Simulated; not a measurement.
What HF and r²SCAN cost for Si2PH5O

Si2PH5O (SMILES O=[SiH]P[SiH3]) has 9 atoms, and is taken here as neutral and with spin multiplicity 1. A run at the r²SCAN-D4/def2-SVP level (93 basis functions) needed 4.8 s, on 1 thread of an Intel Xeon at 2.5 GHz (Skylake/Cascade Lake). Every run below took under ten seconds.

Neighbour distances: Si–P 2.22 to 2.24 Å, Si–O 1.51 Å, P–H 1.39 Å, Si–H 1.46 to 1.47 Å. Single points, computed with an electronic-structure code. Each one ran with 1 thread of an Intel Xeon at 2.5 GHz (Skylake/Cascade Lake).

Method     Basis                    Energy (hartree)  Wall time  Notes
r²SCAN-D4  def2-SVP (93 functions)  −998.10059        4.8 s      no search from other starts
HF         STO-3G (37 functions)    −984.81441        0.61 s

No cost ratio is given, since the runs differ in settings.

The r²SCAN-D4/def2-SVP run was launched with:
    dft run input.yaml --threads 1 --pin off --max-ram 2610MiB --events-out events.jsonl --progress --plain --runs-dir runs

Times are wall-clock times, each measured once on a shared host, where other jobs can slow it. The times of the program are those of a development build of December 2026. Unless noted, its times include a search for a lower state from other starts. The results hold for the settings shown, and need not be converged.
